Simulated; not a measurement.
# How long does CCSD(T) take for C3H5FOSi?

C3H5FOSi (SMILES FC1=CO[SiH2]C1) has 11 atoms, and is taken here as neutral and with spin multiplicity 1. A run at the CCSD(T)/def2-TZVPP level (267 basis functions) needed 3.4 min, on 4 threads of an Arm Neoverse V2. Every run below took under five minutes.

Neighbour distances include: Si–O 1.68 Å, Si–C 1.89 Å, C–F 1.34 Å, C–O 1.37 Å. Single points, computed with an electronic-structure code. Hardware for each run: 4 threads of an Arm Neoverse V2.

| Method | Basis | Energy (hartree) | Correlation energy (hartree) | HOMO–LUMO gap (eV) | Dipole (D) | Wall time | Notes |
| --- | --- | --- | --- | --- | --- | --- | --- |
| PBE-D4 | def2-TZVPP (267 functions) | −581.55414 | – | 4.35 | 1.39 | 2.4 s | also forces |
| r²SCAN-D4 | def2-TZVPP (267 functions) | −581.85145 | – | 4.97 | 1.44 | 4.6 s | also forces |
| PBE0-D4 | def2-TZVPP (267 functions) | −581.59235 | – | 6.49 | – | 2.6 s |  |
| ωB97M-V | def2-TZVPP (267 functions) | −581.90799 | – | 10.41 | 1.46 | 11 s | also forces |
| ωB97X-V | def2-TZVPP (267 functions) | −581.88604 | – | 10.83 | – | 7.5 s |  |
| B2PLYP | def2-TZVPP (267 functions) | −581.69552 | – | – | – | 5.5 s | 10 frozen orbitals |
| MP2 | def2-QZVPP (505 functions) | −581.06741 | −1.15753 | – | – | 23 s | 10 frozen orbitals |
| CCSD(T) | def2-TZVPP (267 functions) | −581.04087 | −1.15325 | – | – | 3.4 min | 10 frozen orbitals |

On like hardware and at like settings, r²SCAN-D4/def2-TZVPP took about 1.9 times as long as PBE-D4/def2-TZVPP, and ωB97M-V/def2-TZVPP about 4.7 times. No ratio to PBE-D4/def2-TZVPP is drawn for the other higher levels, since the runs differ in settings.

The CCSD(T)/def2-TZVPP run was launched with `dft run in.yaml --threads 4 --pin off --events-out ev --progress --plain --max-ram 10444MiB`.

Each time is the wall time of a single run on a host shared with other jobs, which makes it rough. The times of the program are those of a development build of December 2026. Unless noted, its times include a search for a lower state from other starts. Results belong to these settings; their convergence is not shown here.
